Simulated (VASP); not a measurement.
# CsCa2Ag2: results and run times by method

The system is a crystal of composition CsCa2Ag2. A run at the PBE0 level (5 atoms, 3×3×3 k mesh) took 37 min in VASP, with 1 MPI rank on an AMD EPYC (Zen 5).

Cell: 5 atoms, space group I4/mmm, edges of 4.720, 4.720 and 6.857 Å, angles of 69.9°, 69.9° and 90°, 26.69 Å³ per atom. Single points with forces and stress, computed with VASP 6.6.1. Settings: no spin polarisation. Each run used 1 MPI rank on an AMD EPYC (Zen 5).

| Method | Basis | k mesh | Gap (eV) | Pressure (GPa) | Largest force (eV/Å) | Wall time |
| --- | --- | --- | --- | --- | --- | --- |
| PBE | PAW (Ag, Ca_sv, Cs_sv), 500 eV | 8×8×8 | none | 11.2 | 0.980 | 3.0 min |
| PBE0 | PAW (Ag, Ca_sv, Cs_sv), 400 eV | 3×3×3 | none | 12.7 | 1.423 | 37 min |

No cost ratio is given, since the runs differ in settings. The forces show that the atoms are well away from equilibrium. The time of PBE0 includes a first step with PBE, which took 14 s.

Each step of the PBE0 run was launched with `mpirun -np 1 vasp_std > vasp.out`.

Each time is the wall time of a single run on a shared host, where other jobs can slow it. The 3×3×3 mesh is coarse, and a denser one would cost more. The results hold for the settings shown, and need not be converged.
